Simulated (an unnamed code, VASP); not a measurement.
# AgGa32P32: PBEsol and HSE06

The system is a supercell of composition AgGa32P32 with a charge of +1 per cell. A run at the HSE06 level (65 atoms, 1×1×1 shifted k mesh) took 37 s in the unnamed code, on one NVIDIA GB300 GPU and 8 threads of an Arm Neoverse V2.

Cell: 65 atoms, edges of 10.877 Å, angles of 90°, 19.80 Å³ per atom. Single point with forces, populations and analysis of states, computed with the unnamed code. Settings: plane waves to 420 eV with PAW; a 1×1×1 shifted k mesh; no spin polarisation; symmetry off. HSE06 took 37 s on one NVIDIA GB300 GPU and 8 threads of an Arm Neoverse V2. Result: gap 2.59 eV, largest force 0.062 eV/Å.

Cell: 65 atoms, edges of 10.877 Å, angles of 90°, 19.80 Å³ per atom. Its atoms' positions may differ from those above. Single point with forces, stress and fields on a grid, computed with VASP 6.6.1. Settings: plane waves to 400 eV with PAW (Ag, Ga_d, P); a 1×1×1 shifted k mesh; no spin polarisation; symmetry off. PBEsol result: largest force 0.061 eV/Å.

The HSE06 run was launched with `dft run in.yaml --threads 8 --pin off --max-ram 118750MiB --runs-dir r --events-out ev --progress --plain --backend cuda --devices 0,`.

Each time is the wall time of a single run on a shared host, where other jobs can slow it. Other jobs may have used the GPU too. The times of the unnamed code are those of a development build of December 2026. Gaps lie between the cell's highest filled and lowest empty level on the k mesh. The results hold for the settings shown, and need not be converged.
